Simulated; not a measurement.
# Timings for Si2HO3F: HF and r²SCAN

Si2HO3F (SMILES O=[SiH]O[Si](=O)F) has 7 atoms, and is taken here as neutral and with spin multiplicity 1. A run at the r²SCAN-D4/def2-SVP level (97 basis functions) finished in 3.3 s, on 1 thread of an Arm Neoverse V2.

Neighbour distances: Si–F 1.59 Å, Si–O 1.50 to 1.62 Å, Si–H 1.44 Å. Single points, run with an electronic-structure code. Each one ran with 1 thread of an Arm Neoverse V2.

| Method | Basis | Energy (hartree) | HOMO–LUMO gap (eV) | Wall time | Notes |
| --- | --- | --- | --- | --- | --- |
| r²SCAN-D4 | def2-SVP (97 functions) | −904.59791 | 5.43 | 3.3 s | no search from other starts |
| HF | STO-3G (39 functions) | −891.26911 | – | 0.30 s |  |

No ratio is drawn from the two times, since the runs differ in settings.

The r²SCAN-D4/def2-SVP run was launched with `dft run input.yaml --threads 1 --pin off --max-ram 2610MiB --events-out events.jsonl --progress --plain --runs-dir runs`.

Times are wall-clock times, each measured once on a host shared with other jobs, which makes it rough. The program was a development build of December 2026, and later builds may differ in speed. Unless noted, its times include a search for a lower state from other starts. Results belong to these settings; their convergence is not shown here.
